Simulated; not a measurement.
# Ti3Al12: results and run times by method

The system is a supercell of composition Ti3Al12. A run at the r²SCAN level (15 atoms, 3×3×2 k mesh) needed 12 s, on 4 threads of an Intel Xeon Platinum 8259CL (Cascade Lake). Every run below took under a minute.

Cell: 15 atoms, edges of 5.437, 5.437 and 8.624 Å, angles of 90°, 17.00 Å³ per atom. Single points with forces, computed with an electronic-structure code. Settings: no spin polarisation. Hardware for each run: 4 threads of an Intel Xeon Platinum 8259CL (Cascade Lake).
- PBE (plane waves to 420 eV with PAW (an earlier set); 6×6×4 mesh): 33 s; no gap, largest force 0.009 eV/Å
- r²SCAN (plane waves to 500 eV with PAW (an earlier set); 3×3×2 mesh): 12 s; no gap, largest force 0.076 eV/Å

No cost ratio is given, since the runs differ in settings.

The r²SCAN run was launched with `dft run input.yaml --threads 4 --pin off --max-ram 9420MiB --backend cpu --events-out ev --progress --plain --runs-dir out`.

Times are wall-clock times, each measured once on a shared host, where other jobs can slow it. The times of the program are those of a development build of December 2026. The results hold for the settings shown, and need not be converged.
